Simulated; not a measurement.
# C2H4Cl2Si at 8 levels of theory: results, times and hardware

C2H4Cl2Si (SMILES ClC1[SiH2]C1Cl) has 9 atoms, and is taken here as neutral and with spin multiplicity 1. A run at the CCSD(T)/def2-TZVPP level (244 basis functions) finished in 2.1 min, on 4 threads of an Arm Neoverse V1. Every run below took under five minutes.

Neighbour distances include: C–Cl 1.76 Å, Si–C 1.86 Å, C–C 1.52 Å, Si–H 1.48 Å. Single points, run with an electronic-structure code. Each run used 4 threads of an Arm Neoverse V1.

| Method | Basis | Energy (hartree) | Correlation energy (hartree) | HOMO–LUMO gap (eV) | Dipole (D) | Wall time | Notes |
| --- | --- | --- | --- | --- | --- | --- | --- |
| PBE-D4 | def2-TZVPP (244 functions) | −1287.90820 | – | 4.35 | 1.80 | 2.8 s | also forces |
| r²SCAN-D4 | def2-TZVPP (244 functions) | −1288.39439 | – | 4.79 | 1.97 | 6.0 s | also forces |
| PBE0-D4 | def2-TZVPP (244 functions) | −1288.01694 | – | 6.42 | – | 3.8 s |  |
| ωB97M-V | def2-TZVPP (244 functions) | −1288.42390 | – | 10.37 | 2.11 | 15 s | also forces |
| ωB97X-V | def2-TZVPP (244 functions) | −1288.32379 | – | 10.76 | – | 9.5 s |  |
| B2PLYP | def2-TZVPP (244 functions) | −1288.07102 | – | – | – | 6.0 s | 17 frozen orbitals |
| MP2 | def2-QZVPP (444 functions) | −1286.93832 | −0.90094 | – | – | 29 s | 17 frozen orbitals |
| CCSD(T) | def2-TZVPP (244 functions) | −1286.92730 | −0.92795 | – | – | 2.1 min | 17 frozen orbitals |

With matching settings and hardware, r²SCAN-D4/def2-TZVPP took about 2.1 times as long as PBE-D4/def2-TZVPP, and ωB97M-V/def2-TZVPP about 5.3 times. No ratio to PBE-D4/def2-TZVPP is drawn for the other higher levels, since the runs differ in settings.

The CCSD(T)/def2-TZVPP run was launched with `dft run in.yaml --threads 4 --pin off --events-out ev --progress --plain --max-ram 10444MiB`.

Each time is the wall time of a single run on a host shared with other jobs, which makes it rough. The program was a development build of December 2026, and later builds may differ in speed. Unless noted, its times include a search for a lower state from other starts. Results belong to these settings; their convergence is not shown here.
